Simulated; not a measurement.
# Timings for Mg3O2: PBE, CCSD(T) and more

Mg3O2 has 5 atoms, and is taken here as neutral and with spin multiplicity 1. A run at the CCSD(T)/def2-TZVPP level (158 basis functions) finished in 44 s, on 4 threads of an Arm Neoverse V2, building on an earlier run.

Neighbour distances: Mg–Mg 2.59 to 2.88 Å, Mg–O 1.87 to 2.07 Å. Single points, run with an electronic-structure code. Settings: no search from other starts; started from an earlier run. Each one ran with 4 threads of an Arm Neoverse V2.

| Method | Basis | Energy (hartree) | Correlation energy (hartree) | HOMO–LUMO gap (eV) | Dipole (D) | Wall time | Notes |
| --- | --- | --- | --- | --- | --- | --- | --- |
| PBE-D4 | def2-TZVP (158 functions) | −750.34220 | – | 1.14 | – | 1.1 s |  |
| revPBE-D4 | def2-TZVP (158 functions) | −750.68394 | – | 1.14 | – | 1.1 s |  |
| r²SCAN-D4 | def2-TZVP (158 functions) | −750.70838 | – | 1.30 | 3.75 | 2.4 s | also forces |
| HF | def2-TZVP (158 functions) | −748.69157 | – | 5.04 | – | 0.75 s |  |
| BHLYP-D4 | def2-TZVP (158 functions) | −750.77758 | – | 3.15 | – | 1.5 s |  |
| PBE0-D4 | def2-TZVP (158 functions) | −750.37465 | – | 2.21 | – | 1.4 s |  |
| ωB97M-V | def2-TZVP (158 functions) | −750.78343 | – | 4.95 | – | 5.5 s |  |
| B2PLYP | def2-TZVP (158 functions) | −750.57400 | – | – | – | 2.5 s | 5 frozen orbitals |
| MP2 | def2-TZVP (158 functions) | −749.78290 | −1.09131 | – | – | 1.2 s | 5 frozen orbitals |
| RPA@PBE | def2-TZVP (158 functions) | −750.26362 | −1.63429 | – | – | 2.4 s | 5 frozen orbitals |
| CCSD(T) | def2-TZVPP (158 functions) | −749.82358 | −1.13199 | – | – | 44 s | 5 frozen orbitals |

No ratio to PBE-D4/def2-TZVP is drawn for the higher levels, because of different settings or a start from an earlier run.

The CCSD(T)/def2-TZVPP run was launched with `dft run in.yaml --threads 4 --pin off --events-out ev --progress --plain --max-ram 3916MiB`.

Times are wall-clock times, each measured once on a shared host, where other jobs can slow it. The times of the program are those of a development build of December 2026. The results hold for the settings shown, and need not be converged.
